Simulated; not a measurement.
AlSiH2S: results and run times by method

AlSiH2S (SMILES [Al-2]1=[S+][Si-2]1.[H+].[H+]) has 5 atoms, and is taken here with a charge of −1 and with spin multiplicity 1. A run at the r²SCAN-D4/def2-SVPD level (91 basis functions) took 2.3 s, on 1 thread of an Arm Neoverse V2.

Neighbour distances: Si–S 2.07 Å, Al–S 2.47 Å, Al–Si 2.73 Å. No bond of normal length joins AlSiS, H and H, which come within 1.98 Å. Single points, computed with an electronic-structure code. Hardware for each run: 1 thread of an Arm Neoverse V2.

Method     Basis                     Energy (hartree)  Wall time  Notes
r²SCAN-D4  def2-SVPD (91 functions)  −930.98196        2.3 s      no search from other starts
HF         STO-3G (29 functions)     −918.60895        0.12 s

No ratio is drawn from the two times, since the runs differ in settings.

The r²SCAN-D4/def2-SVPD run was launched with:
    dft run input.yaml --threads 1 --pin off --max-ram 2610MiB --events-out events.jsonl --progress --plain --runs-dir runs

Each time is the wall time of a single run on a shared host, where other jobs can slow it. The program was a development build of December 2026, and later builds may differ in speed. Unless noted, its times include a search for a lower state from other starts. The results hold for the settings shown, and need not be converged.
